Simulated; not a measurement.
# The cost of calculations on HfB31N32

The system is a supercell of composition HfB31N32. A run at the HSE06 level (64 atoms, 1×1×1 shifted k mesh) needed 64 s, on one NVIDIA H100 GPU and 2 threads of an AMD EPYC 7R13 (Zen 3). Every run below took under five minutes.

Cell: 64 atoms, edges of 7.212 Å, angles of 90°, 5.86 Å³ per atom. Single points with forces, populations and analysis of states, run with an electronic-structure code. Settings: a 1×1×1 shifted k mesh; spin-polarised; symmetry off. Hardware for each run: one NVIDIA H100 GPU and 2 threads of an AMD EPYC 7R13 (Zen 3).

| Method | Basis | Gap (eV) | Largest force (eV/Å) | Net moment (μB) | Wall time |
| --- | --- | --- | --- | --- | --- |
| LDA | PAW, 420 eV | 0.29 | 0.164 | 1.00 | 3.7 s |
| PBE | PAW, 420 eV | 0.49 | 0.164 | 1.00 | 3.7 s |
| r²SCAN | PAW, 500 eV | 0.76 | 0.229 | 1.00 | 6.9 s |
| HSE06 | PAW, 420 eV | 1.46 | 0.300 | 1.00 | 64 s |

No ratio to PBE is drawn for r²SCAN or HSE06, because of different settings or searches for a lower state. From PBE to HSE06 the gap goes from 0.49 to 1.46 eV.

The HSE06 run was launched with `dft run in.yaml --threads 2 --pin off --max-ram 30400MiB --runs-dir r --events-out ev --progress --plain --backend cuda --devices 0, --max-vram 18GiB`.

Times are wall-clock times, each measured once on a host shared with other jobs, which makes it rough. Other jobs may have used the GPU too. The program was a development build of December 2026, and later builds may differ in speed. With spin, its times can include a search for a lower state. Gaps lie between the cell's highest filled and lowest empty level on the k mesh. The 1×1×1 mesh is coarse, and a denser one would cost more. The results hold for the settings shown, and need not be converged.
